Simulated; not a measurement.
# The cost of calculations on LaH3

The system is a crystal of composition LaH3. A relaxation of cell and atoms at the r²SCAN+rVV10 level (8 atoms, 4×4×6 k mesh) needed 54 s, on 2 threads of an AMD EPYC 7R13 (Zen 3).

Starting cell: 8 atoms, space group C2/m, edges of 5.892, 5.892 and 3.855 Å, angles of 107.7°, 107.7° and 96.7°, 14.78 Å³ per atom. Relaxation of cell and atoms, run with an electronic-structure code. Further output: fields on a grid. Settings: plane waves to 500 eV with PAW; a 4×4×6 k mesh; no spin polarisation. r²SCAN+rVV10 took 54 s on 2 threads of an AMD EPYC 7R13 (Zen 3). Result: relaxed volume 14.89 Å³/atom, gap 1.62 eV.

Starting cell: 8 atoms, space group C2/m, edges of 4.623, 4.623 and 4.885 Å, angles of 98.8°, 98.8° and 120°, 10.77 Å³ per atom. Relaxation of cell and atoms, computed with an electronic-structure code. Further output: fields on a grid. Settings: plane waves to 420 eV with PAW; a 6×6×4 k mesh; no spin polarisation. PBEsol took 2.1 min on 2 threads of an AMD EPYC 7R13 (Zen 3). Result: relaxed volume 14.78 Å³/atom, gap 1.12 eV.

The r²SCAN+rVV10 run was launched with `dft run input.yaml --threads 2 --pin off --max-ram 29491MiB --backend cpu --events-out ev --progress --plain --runs-dir out`.

Each time is the wall time of a single run on a host shared with other jobs, which makes it rough. The program was a development build of December 2026, and later builds may differ in speed. Gaps are read on the k mesh, which can miss the band edges. The results hold for the settings shown, and need not be converged.
